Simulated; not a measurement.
# Nb2Se4: results and run times by method

Nb2Se4 has 6 atoms, and is taken here as neutral and with spin multiplicity 1. A run at the MP2/def2-TZVP level (272 basis functions) finished in 73 s, on 4 threads of an Arm Neoverse V1, building on an earlier run. Every run below took under five minutes.

Neighbour distances: Nb–Nb 2.36 Å, Nb–Se 2.49 to 3.47 Å, Se–Se 2.37 Å. Single points, run with an electronic-structure code. Settings: def2-TZVP (272 functions); no search from other starts; core potential; started from an earlier run. Each run used 4 threads of an Arm Neoverse V1.

| Method | Energy (hartree) | Correlation energy (hartree) | HOMO–LUMO gap (eV) | Dipole (D) | Wall time | Notes |
| --- | --- | --- | --- | --- | --- | --- |
| PBE-D4 | −9719.07346 | – | 0.89 | 2.06 | 11 s | also forces |
| r²SCAN-D4 | −9720.45375 | – | 1.06 | – | 20 s |  |
| PBE0-D4 | −9719.27551 | – | 2.49 | – | 22 s |  |
| r²SCANh-D4 | −9720.39412 | – | 1.68 | – | 32 s |  |
| ωB97X-V | −9719.40845 | – | 6.42 | – | 50 s |  |
| MP2 | −9714.22015 | −1.95062 | – | – | 73 s | 36 frozen orbitals |

No ratio to PBE-D4 is drawn for the higher levels, since the runs differ in settings.

The MP2 run was launched with `dft run in.yaml --threads 4 --pin off --events-out ev --progress --plain --max-ram 4787MiB`.

Times are wall-clock times, each measured once on a shared host, where other jobs can slow it. The times of the program are those of a development build of December 2026. Results belong to these settings; their convergence is not shown here.
